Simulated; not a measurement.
Rb2ZrF6: results and run times by method

The system is a crystal of composition Rb2ZrF6. A relaxation of cell and atoms at the r²SCAN+rVV10 level (9 atoms, 8×8×8 k mesh) finished in 1.7 min, on 4 threads of an AMD EPYC 7R32 (Zen 2). Every run below took under five minutes.

Starting cell: 9 atoms, space group Immm, edges of 7.222 Å, angles of 148.9°, 127.5° and 62.3°, 16.98 Å³ per atom. Relaxation of cell and atoms, run with an electronic-structure code. Further output: fields on a grid. Settings: plane waves to 500 eV with PAW; an 8×8×8 k mesh; no spin polarisation. r²SCAN+rVV10 took 1.7 min on 4 threads of an AMD EPYC 7R32 (Zen 2). Result: relaxed volume 16.83 Å³/atom, gap 6.35 eV.

Starting cell: 9 atoms, space group Immm, edges of 7.209 Å, angles of 146.3°, 131.7° and 60.2°, 17.11 Å³ per atom. Relaxation of cell and atoms, computed with an electronic-structure code. Further output: fields on a grid. Settings: plane waves to 420 eV with PAW; a 6×6×6 k mesh; no spin polarisation. PBEsol took 51 s on 4 threads of an AMD EPYC 7R32 (Zen 2). Result: relaxed volume 16.98 Å³/atom, gap 5.72 eV.

The r²SCAN+rVV10 run was launched with:
    dft run input.yaml --threads 4 --pin off --max-ram 4608MiB --backend cpu --events-out ev --progress --plain --runs-dir out

Times are wall-clock times, each measured once on a host shared with other jobs, which makes it rough. The times of the program are those of a development build of December 2026. Gaps are read on the k mesh, which can miss the band edges. The results hold for the settings shown, and need not be converged.
